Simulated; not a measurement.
# How long does r²SCAN take for Ca3CrSe4?

The system is a crystal of composition Ca3CrSe4. A run at the r²SCAN level (8 atoms, 6×6×6 k mesh) needed 1.9 min, on 1 thread of an Intel Xeon at 2.7 GHz. Every run below took under five minutes.

Cell: 8 atoms, space group Pm-3m, edges of 5.821 Å, angles of 90°, 24.66 Å³ per atom. Single points with forces, stress and populations, run with an electronic-structure code. Settings: spin-polarised. Each one ran with 1 thread of an Intel Xeon at 2.7 GHz.

| Method | Basis | k mesh | Gap (eV) | Pressure (GPa) | Net moment (μB) | Wall time |
| --- | --- | --- | --- | --- | --- | --- |
| PBE | PAW, 420 eV | 4×4×4 | none | 0.0 | 4.00 | 23 s |
| r²SCAN | PAW, 500 eV | 6×6×6 | none | −0.5 | 4.00 | 1.9 min |

No ratio is drawn from the two times, since the runs differ in settings.

The r²SCAN run was launched with `dft run input.yaml --threads 1 --pin off --max-ram 2560MiB --backend cpu --events-out ev --progress --plain --runs-dir out`.

Times are wall-clock times, each measured once on a shared host, where other jobs can slow it. The times of the program are those of a development build of December 2026. With spin, its times can include a search for a lower state. Some runs may not have reached the lowest state. The results hold for the settings shown, and need not be converged.
